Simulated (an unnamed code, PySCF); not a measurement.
# What r²SCAN and CCSD(T) cost for C6H5NOS

C6H5NOS (SMILES O=Cc1cnccc1S) has 14 atoms, and is taken here as neutral and with spin multiplicity 1. A run at the CCSD(T)/def2-SVP level (155 basis functions) needed 42 s in the unnamed code, on 4 threads of an Arm Neoverse V2.

Neighbour distances include: C–S 1.74 Å, C–O 1.22 Å, C–N 1.32 to 1.34 Å, C–C 1.39 to 1.46 Å. Single points, computed with the unnamed code. Each run used 4 threads of an Arm Neoverse V2.
- MP2 (def2-TZVPP, 360 functions; 13 frozen orbitals): 11 s; energy −758.62618 hartree, correlation energy −1.53375 hartree
- CCSD(T) (def2-SVP, 155 functions; 13 frozen orbitals): 42 s; energy −757.88921 hartree, correlation energy −1.34114 hartree

No cost ratio is given, since the runs differ in settings.

Another geometry was used too. Neighbour distances include: C–S 1.74 Å, C–O 1.22 Å, C–N 1.31 to 1.33 Å, C–C 1.38 to 1.45 Å. NMR calculation, computed with PySCF 2.14.0 (with in-house routines). Settings: pcSseg-1 (185 functions); density fitting; PBE0. Result: mean C shielding 29.5 ppm, mean H shielding 22.43 ppm, HOMO–LUMO gap 4.76 eV.

Another geometry was used too. Neighbour distances include: C–S 1.76 Å, C–O 1.20 Å, C–N 1.32 Å, C–C 1.38 to 1.47 Å. Single point, computed with the unnamed code. Settings: def2-SVP (155 functions); no search from other starts. r²SCAN-D4 took 2.0 s on 4 threads of an Arm Neoverse V2. Result: energy −759.18364 hartree.

The CCSD(T)/def2-SVP run was launched with `dft run input.yaml --threads 4 --pin off --max-ram 7830MiB --events-out events.jsonl --progress --plain --runs-dir runs`.

Each time is the wall time of a single run on a host shared with other jobs, which makes it rough. The times of the unnamed code are those of a development build of December 2026. Unless noted, its times include a search for a lower state from other starts. The results hold for the settings shown, and need not be converged.
